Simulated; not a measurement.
# How long does PBE0 take for CH7Al2BO?

CH7Al2BO has 12 atoms, and is taken here as neutral and with spin multiplicity 1. A geometry optimisation at the PBE0-D4/6-31G level (67 basis functions) took 2.4 min, on 1 thread of an Arm Neoverse V2.

Neighbour distances at the start include: Al–Al 2.90 Å, Al–O 1.78 to 1.81 Å, Al–C 2.01 Å, Al–B 2.07 Å. Geometry optimisations, computed with an electronic-structure code.

| Method | Basis | Energy (hartree) | Dipole (D) | Wall time | Hardware |
| --- | --- | --- | --- | --- | --- |
| PBE-D4 | def2-SVP (113 functions) | −626.57280 | 0.77 | 23 s | 4 threads, Arm Neoverse V1 |
| PBE0-D4 | 6-31G (67 functions) | −626.80545 | 0.78 | 2.4 min | 1 thread, Arm Neoverse V2 |

No ratio is drawn from the two times, since the runs differ in hardware and settings.

The PBE0-D4/6-31G run was launched with `dft run input.yaml --threads 1 --pin off --max-ram 2048MiB --backend cpu --events-out ev --progress --plain --runs-dir out`.

Times are wall-clock times, each measured once on a shared host, where other jobs can slow it. The times of the program are those of a development build of December 2026. Unless noted, its times include a search for a lower state from other starts. Results belong to these settings; their convergence is not shown here.
